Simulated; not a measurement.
# Ag2F at 7 levels of theory: results, times and hardware

Ag2F has 3 atoms, and is taken here with a charge of +1 and with spin multiplicity 5, which need not be its ground state. A run at the RPA@PBE/def2-TZVP level (111 basis functions) took 2.2 s, on 4 threads of an Intel Xeon Platinum 8259CL (Cascade Lake), building on an earlier run.

Neighbour distances: Ag–F 2.10 Å. Single points, computed with an electronic-structure code. Settings: def2-TZVP (111 functions); unrestricted; no search from other starts; core potential; started from an earlier run. Each run used 4 threads of an Intel Xeon Platinum 8259CL (Cascade Lake).

| Method | Energy (hartree) | Correlation energy (hartree) | Wall time | Notes |
| --- | --- | --- | --- | --- |
| PBE-D4 | −393.29149 | – | 1.5 s |  |
| revPBE-D4 | −393.45063 | – | 1.4 s |  |
| r²SCAN-D4 | −393.41538 | – | 2.8 s |  |
| CAM-B3LYP-D4 | −393.25399 | – | 4.2 s |  |
| r²SCAN0-D4 | −393.31060 | – | 6.5 s |  |
| ωB97X-V | −393.23647 | – | 15 s |  |
| RPA@PBE | −392.77541 | −1.65565 | 2.2 s | 1 frozen orbital |

No ratio to PBE-D4 is drawn for the higher levels, because of a start from an earlier run.

The RPA@PBE run was launched with `dft run in.yaml --threads 4 --pin off --events-out ev --progress --plain --max-ram 3916MiB`.

Each time is the wall time of a single run on a host shared with other jobs, which makes it rough. The program was a development build of December 2026, and later builds may differ in speed. Results belong to these settings; their convergence is not shown here.
